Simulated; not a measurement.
# In7Ga9N16 at 2 levels of theory: results, times and hardware

The system is a periodic cell of composition In7Ga9N16. A run at the HSE06 level (96 atoms, 1×1×1 k mesh) needed 49 s, on one NVIDIA GB300 GPU and 8 threads of an Arm Neoverse V2. Every run below took under a minute.

Cell: 96 atoms, space group P1, edges of 10.013, 11.559 and 10.820 Å, angles of 90°, 13.04 Å³ per atom. Single points with forces, populations and analysis of states, computed with an electronic-structure code. Settings: a 1×1×1 k mesh; no spin polarisation. Each run used one NVIDIA GB300 GPU and 8 threads of an Arm Neoverse V2.
- r²SCAN (plane waves to 500 eV with PAW): 5.9 s; gap 1.04 eV, largest force 0.131 eV/Å
- HSE06 (plane waves to 420 eV with PAW): 49 s; gap 1.85 eV, largest force 0.171 eV/Å

No ratio is drawn from the two times, since the runs differ in settings.

The HSE06 run was launched with `dft run in.yaml --threads 8 --pin off --max-ram 118750MiB --runs-dir r --events-out ev --progress --plain --backend cuda --devices 0,`.

Each time is the wall time of a single run on a host shared with other jobs, which makes it rough. Other jobs may have used the GPU too. The times of the program are those of a development build of December 2026. Gaps are read on the k mesh, which can miss the band edges. The results hold for the settings shown, and need not be converged.
